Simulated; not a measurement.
# What PBE and CCSD(T) cost for AlBH2F2

AlBH2F2 has 6 atoms, and is taken here as neutral and with spin multiplicity 1. A run at the CCSD(T)/def2-TZVPP level (163 basis functions) took 45 s, on 2 threads of an Intel Xeon Platinum 8259CL (Cascade Lake).

Neighbour distances: Al–F 1.70 to 2.16 Å, Al–B 2.10 Å, F–H 0.94 Å, B–H 1.21 Å. Single points, run with an electronic-structure code. Settings: def2-TZVPP (163 functions). Each one ran with 2 threads of an Intel Xeon Platinum 8259CL (Cascade Lake).

| Method | Energy (hartree) | Correlation energy (hartree) | HOMO–LUMO gap (eV) | Wall time | Notes |
| --- | --- | --- | --- | --- | --- |
| PBE-D4 | −467.85670 | – | – | 3.0 s |  |
| r²SCAN-D4 | −468.09175 | – | – | 4.9 s |  |
| B3LYP-D4 | −468.25818 | – | – | 3.5 s |  |
| PBE0-D4 | −467.87735 | – | 2.56 | 3.6 s |  |
| ωB97M-V | −468.13894 | – | – | 11 s |  |
| CCSD(T) | −467.42637 | −0.73703 | – | 45 s | 8 frozen orbitals |

On like hardware and at like settings, r²SCAN-D4 took about 1.6 times as long as PBE-D4, ωB97M-V about 3.7 times and CCSD(T) about 15 times.

The CCSD(T) run was launched with `dft run in.yaml --threads 2 --pin off --events-out ev --progress --plain --max-ram 4352MiB`.

Each time is the wall time of a single run on a shared host, where other jobs can slow it. The program was a development build of December 2026, and later builds may differ in speed. Unless noted, its times include a search for a lower state from other starts. Results belong to these settings; their convergence is not shown here.
